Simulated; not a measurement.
# How long does r²SCAN take for Zn3Sn?

The system is a periodic cell of composition Zn3Sn. A run at the r²SCAN level (8 atoms, 8×6×6 k mesh) needed 4.8 min, on 2 threads of an AMD EPYC (Zen 3). Every run below took under five minutes.

Cell: 8 atoms, space group P-1, edges of 4.524, 5.834 and 6.757 Å, angles of 114.4°, 104.1° and 91.7°, 19.48 Å³ per atom. Single points with forces and stress, computed with an electronic-structure code. Settings: no spin polarisation.
- PBE (plane waves to 420 eV with PAW; 4×4×4 mesh): 9.3 s on 4 threads of an Arm Neoverse V1; no gap, pressure 0.0 GPa, largest force 0.155 eV/Å
- r²SCAN (plane waves to 500 eV with PAW; 8×6×6 mesh; also Bader charges and fields on a grid): 4.8 min on 2 threads of an AMD EPYC (Zen 3); no gap, pressure −2.7 GPa, largest force 0.263 eV/Å

No cost ratio is given, since the runs differ in hardware and settings.

The r²SCAN run was launched with `dft run input.yaml --threads 2 --pin off --max-ram 4096MiB --backend cpu --events-out ev --progress --plain --runs-dir out`.

Each time is the wall time of a single run on a shared host, where other jobs can slow it. The times of the program are those of a development build of December 2026. The results hold for the settings shown, and need not be converged.
